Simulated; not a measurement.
# CH2Cl2F2Ge at 2 levels of theory: results, times and hardware

CH2Cl2F2Ge has 8 atoms, and is taken here as neutral and with spin multiplicity 1. A run at the r²SCAN-D4/def2-SVP level (120 basis functions) needed 1.6 s, on 2 threads of an Intel Xeon 6975P-C (Granite Rapids). Every run below took under ten seconds.

Neighbour distances include: Ge–Cl 2.18 Å, Ge–F 1.84 Å, C–Cl 1.76 Å, C–F 1.36 Å. No bond of normal length joins CH2ClF and GeClF, which come within 2.84 Å. Single points, run with an electronic-structure code. Each one ran with 2 threads of an Intel Xeon 6975P-C (Granite Rapids).
- r²SCAN-D4 (def2-SVP, 120 functions; no search from other starts): 1.6 s; energy −3235.55928 hartree, HOMO–LUMO gap 4.25 eV
- HF (STO-3G, 53 functions): 0.36 s; energy −3195.57077 hartree

No cost ratio is given, since the runs differ in settings.

The r²SCAN-D4/def2-SVP run was launched with `dft run input.yaml --threads 2 --pin off --max-ram 4350MiB --events-out events.jsonl --progress --plain --runs-dir runs`.

Times are wall-clock times, each measured once on a shared host, where other jobs can slow it. The times of the program are those of a development build of December 2026. Unless noted, its times include a search for a lower state from other starts. Results belong to these settings; their convergence is not shown here.
